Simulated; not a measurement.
# CH8GeSSi: results and run times by method

CH8GeSSi has 12 atoms, and is taken here as neutral and with spin multiplicity 1. A run at the r²SCAN-D4/def2-SVP level (122 basis functions) needed 2.9 s, on 2 threads of an Arm Neoverse V1.

Neighbour distances include: Ge–S 2.23 Å, Si–S 2.17 Å, Si–C 1.89 Å, Ge–H 1.67 Å. No bond of normal length joins CH6GeSSi, H and H, which come within 0.80 Å. Single points, computed with an electronic-structure code. Hardware for each run: 2 threads of an Arm Neoverse V1.
- r²SCAN-D4 (def2-SVP, 122 functions; no search from other starts): 2.9 s; energy −2807.01185 hartree
- HF (STO-3G, 49 functions): 0.28 s; energy −2772.54651 hartree

No ratio is drawn from the two times, since the runs differ in settings.

The r²SCAN-D4/def2-SVP run was launched with `dft run input.yaml --threads 2 --pin off --max-ram 4350MiB --events-out events.jsonl --progress --plain --runs-dir runs`.

Times are wall-clock times, each measured once on a host shared with other jobs, which makes it rough. The program was a development build of December 2026, and later builds may differ in speed. Unless noted, its times include a search for a lower state from other starts. The results hold for the settings shown, and need not be converged.
